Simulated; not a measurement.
What LDA and CCSD(T) cost for B2Cl2F4

B2Cl2F4 (SMILES F[B-]1(F)[Cl+][B-](F)(F)[Cl+]1) has 8 atoms, and is taken here as neutral and with spin multiplicity 1. A run at the CCSD(T)/def2-TZVPP level (270 basis functions) needed 9.7 min, on 4 threads of an Arm Neoverse V2.

Neighbour distances: B–Cl 1.98 Å, B–F 1.32 Å. Single points, computed with an electronic-structure code. Each run used 4 threads of an Arm Neoverse V2.

Method      Basis                       Energy (hartree)  Correlation energy (hartree)  HOMO–LUMO gap (eV)  Wall time  Notes
LDA         def2-TZVPP (270 functions)  −1363.98457       –                             6.75                1.5 s
BLYP-D4     def2-TZVPP (270 functions)  −1369.96492       –                             6.80                2.5 s
B97M-V      def2-TZVPP (270 functions)  −1369.64807       –                             7.75                11 s
r²SCAN-D4   def2-TZVPP (270 functions)  −1369.76145       –                             7.49                7.0 s      also forces
HSE06-D4    def2-TZVPP (270 functions)  −1369.23089       –                             8.63                5.0 s
PBE0-D4     def2-TZVPP (270 functions)  −1369.26524       –                             9.42                4.6 s
r²SCAN0-D4  def2-TZVPP (270 functions)  −1369.69838       –                             9.84                8.0 s
B2PLYP      def2-TZVPP (270 functions)  −1369.49312       –                             –                   8.5 s      16 frozen orbitals
MP2         def2-QZVPP (482 functions)  −1368.41740       −1.72835                      –                   30 s       16 frozen orbitals
RPA@PBE     def2-TZVPP (270 functions)  −1368.94510       −2.40092                      –                   8.0 s      16 frozen orbitals
CCSD(T)     def2-TZVPP (270 functions)  −1368.30685       −1.66304                      –                   9.7 min    16 frozen orbitals

On like hardware and at like settings, B2PLYP/def2-TZVPP took about 5.7 times as long as LDA/def2-TZVPP, RPA@PBE/def2-TZVPP about 5.3 times and CCSD(T)/def2-TZVPP about 390 times. No ratio to LDA/def2-TZVPP is drawn for r²SCAN-D4/def2-TZVPP or MP2/def2-QZVPP, since the runs differ in settings.

The CCSD(T)/def2-TZVPP run was launched with:
    dft run in.yaml --threads 4 --pin off --events-out ev --progress --plain --max-ram 11315MiB

Each time is the wall time of a single run on a shared host, where other jobs can slow it. The times of the program are those of a development build of December 2026. Unless noted, its times include a search for a lower state from other starts. The results hold for the settings shown, and need not be converged.
